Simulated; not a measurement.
Timings for C2H3AlO: PBE, CCSD(T) and more

C2H3AlO has 7 atoms, and is taken here as neutral and with spin multiplicity 1. A run at the CCSD(T)/def2-TZVPP level (177 basis functions) finished in 28 s, on 2 threads of an Arm Neoverse V2. Every run below took under a minute.

Neighbour distances include: Al–O 1.61 Å, Al–C 2.35 Å, C–C 1.21 Å, Al–H 1.58 Å. Single points, run with an electronic-structure code. Settings: def2-TZVPP (177 functions). Each one ran with 2 threads of an Arm Neoverse V2.

Method     Energy (hartree)  Correlation energy (hartree)  HOMO–LUMO gap (eV)  Wall time  Notes
PBE-D4     −395.33466        –                             –                   1.4 s
r²SCAN-D4  −395.53612        –                             –                   2.9 s
B3LYP-D4   −395.68203        –                             –                   2.0 s
PBE0-D4    −395.35044        –                             5.55                1.9 s
ωB97M-V    −395.57683        –                             –                   6.5 s
CCSD(T)    −394.91128        −0.68144                      –                   28 s       8 frozen orbitals

With matching settings and hardware, r²SCAN-D4 took about 2.0 times as long as PBE-D4, ωB97M-V about 4.5 times and CCSD(T) about 19 times.

The CCSD(T) run was launched with:
    dft run in.yaml --threads 2 --pin off --events-out ev --progress --plain --max-ram 4352MiB

Times are wall-clock times, each measured once on a host shared with other jobs, which makes it rough. The times of the program are those of a development build of December 2026. Unless noted, its times include a search for a lower state from other starts. The results hold for the settings shown, and need not be converged.
